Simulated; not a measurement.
# What PBE and CCSD(T) cost for B2NH4

B2NH4 (SMILES B[N-]B) has 7 atoms, and is taken here with a charge of −1 and with spin multiplicity 1. A run at the CCSD(T)/def2-TZVPPD level (179 basis functions) took 19 s, on 2 threads of an Arm Neoverse V2. Every run below took under a minute.

Neighbour distances: B–N 1.35 Å, B–H 1.23 Å. Single points, run with an electronic-structure code. Settings: def2-TZVPPD (179 functions). Each one ran with 2 threads of an Arm Neoverse V2.
- PBE-D4: 1.3 s; energy −106.80864 hartree
- r²SCAN-D4: 2.4 s; energy −106.89305 hartree
- B3LYP-D4: 1.6 s; energy −106.98924 hartree
- PBE0-D4: 1.6 s; energy −106.82045 hartree, HOMO–LUMO gap 5.25 eV
- ωB97M-V: 5.5 s; energy −106.90600 hartree
- CCSD(T) (3 frozen orbitals): 19 s; energy −106.71095 hartree, correlation energy −0.48993 hartree

With matching settings and hardware, r²SCAN-D4 took about 1.8 times as long as PBE-D4, ωB97M-V about 4.2 times and CCSD(T) about 14 times.

The CCSD(T) run was launched with `dft run in.yaml --threads 2 --pin off --events-out ev --progress --plain --max-ram 4352MiB`.

Each time is the wall time of a single run on a shared host, where other jobs can slow it. The program was a development build of December 2026, and later builds may differ in speed. Unless noted, its times include a search for a lower state from other starts. Results belong to these settings; their convergence is not shown here.
